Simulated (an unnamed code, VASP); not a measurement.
# What HSE06 cost for Mg4Ge8Se4

The system is an interface cell of composition Mg4Ge8Se4. A run at the HSE06 level (16 atoms, 6×4×1 k mesh) took 3.5 min in the unnamed code, on 4 threads of an Intel Xeon 6975P-C (Granite Rapids).

Cell: 16 atoms, edges of 4.013, 5.676 and 16.730 Å, angles of 90°. Single points with fields on a grid, run with the unnamed code. Settings: no spin polarisation. Each one ran with 4 threads of an Intel Xeon 6975P-C (Granite Rapids).

| Method | Basis | k mesh | Gap (eV) | Largest force (eV/Å) | Wall time | Notes |
| --- | --- | --- | --- | --- | --- | --- |
| r²SCAN | PAW (an earlier set), 500 eV | 6×6×2 | 1.06 | 0.047 | 85 s | also forces |
| HSE06 | PAW (an earlier set), 420 eV | 6×4×1 | 1.34 | – | 3.5 min |  |

No cost ratio is given, since the runs differ in settings.

Another structure of this composition: 16 atoms, edges of 4.198, 5.937 and 16.319 Å, angles of 90°. Single point with forces and stress, computed with VASP 6.6.1. Settings: plane waves to 520 eV with PAW (Ge_d, Mg, Se); a 6×4×2 k mesh; no spin polarisation. PBEsol result: gap 0.36 eV, largest force 0.011 eV/Å.

The HSE06 run was launched with `dft run input.yaml --threads 4 --pin off --max-ram 10240MiB --backend cpu --events-out ev --progress --plain --runs-dir out`.

Times are wall-clock times, each measured once on a shared host, where other jobs can slow it. The times of the unnamed code are those of a development build of December 2026. Gaps lie between the cell's highest filled and lowest empty level on the k mesh. The results hold for the settings shown, and need not be converged.
